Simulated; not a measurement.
# What PBE and r²SCAN cost for Ru3B5

The system is a crystal of composition Ru3B5. A run at the r²SCAN level (8 atoms, 12×12×12 k mesh) took 2.0 min, on 1 thread of an Arm Neoverse V2. Every run below took under ten minutes.

Cell: 8 atoms, space group R3m, edges of 10.292 Å, angles of 16.2°, 9.29 Å³ per atom. Single points with forces and stress, run with an electronic-structure code. Settings: a 12×12×12 k mesh; no spin polarisation. Hardware for each run: 1 thread of an Arm Neoverse V2.

| Method | Basis | Gap (eV) | Pressure (GPa) | Largest force (eV/Å) | Wall time | Notes |
| --- | --- | --- | --- | --- | --- | --- |
| PBE | PAW, 420 eV | none | 0.0 | 0.001 | 5.0 min | also bands on a path, DOS, Bader charges and populations |
| r²SCAN | PAW, 500 eV | none | −3.1 | 0.082 | 2.0 min |  |

No ratio is drawn from the two times, since the runs differ in settings.

The r²SCAN run was launched with `dft run input.yaml --threads 1 --pin off --max-ram 2560MiB --backend cpu --events-out ev --progress --plain --runs-dir out`.

Times are wall-clock times, each measured once on a host shared with other jobs, which makes it rough. The program was a development build of December 2026, and later builds may differ in speed. The results hold for the settings shown, and need not be converged.
